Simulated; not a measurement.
# Timings for Na3AlO3: PBE and r²SCAN

The system is a crystal of composition Na3AlO3. A run at the r²SCAN level (7 atoms, 12×12×12 k mesh) needed 49 s, on 1 thread of an Intel Xeon 6975P-C (Granite Rapids). Every run below took under five minutes.

Cell: 7 atoms, space group R3m, edges of 6.016 Å, angles of 116.1°, 15.58 Å³ per atom. Single points with forces and stress, computed with an electronic-structure code. Settings: a 12×12×12 k mesh; no spin polarisation. Each one ran with 1 thread of an Intel Xeon 6975P-C (Granite Rapids).
- PBE (plane waves to 420 eV with PAW; also bands on a path, DOS, Bader charges, populations and fields on a grid): 3.4 min; gap 2.03 eV, pressure 0.0 GPa, largest force 0.006 eV/Å
- r²SCAN (plane waves to 500 eV with PAW): 49 s; gap 2.55 eV, pressure −2.5 GPa, largest force 0.341 eV/Å

No ratio is drawn from the two times, since the runs differ in settings.

The r²SCAN run was launched with `dft run input.yaml --threads 1 --pin off --max-ram 2560MiB --backend cpu --events-out ev --progress --plain --runs-dir out`.

Times are wall-clock times, each measured once on a shared host, where other jobs can slow it. The times of the program are those of a development build of December 2026. Gaps are read on the k mesh, which can miss the band edges. The results hold for the settings shown, and need not be converged.
